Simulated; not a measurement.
Timings for CH4FNSi: HF and r²SCAN

CH4FNSi has 8 atoms, and is taken here with a charge of +1 and with spin multiplicity 2. A run at the r²SCAN-D4/def2-SVP level (80 basis functions) finished in 1.2 s, on 2 threads of an Intel Xeon 6975P-C (Granite Rapids).

Neighbour distances: Si–F 1.61 Å, C–N 1.33 Å, N–H 1.02 Å, C–H 1.08 Å. No bond of normal length joins CH4N and SiF, which come within 2.59 Å. Single points, computed with an electronic-structure code. Settings: unrestricted. Each one ran with 2 threads of an Intel Xeon 6975P-C (Granite Rapids).

Method     Basis                    Energy (hartree)  Wall time  Notes
r²SCAN-D4  def2-SVP (80 functions)  −483.92561        1.2 s      no search from other starts
HF         STO-3G (28 functions)    −476.86581        0.18 s

No cost ratio is given, since the runs differ in settings.

The r²SCAN-D4/def2-SVP run was launched with:
    dft run input.yaml --threads 2 --pin off --max-ram 4350MiB --events-out events.jsonl --progress --plain --runs-dir runs

Times are wall-clock times, each measured once on a host shared with other jobs, which makes it rough. The times of the program are those of a development build of December 2026. Unless noted, its times include a search for a lower state from other starts. Results belong to these settings; their convergence is not shown here.
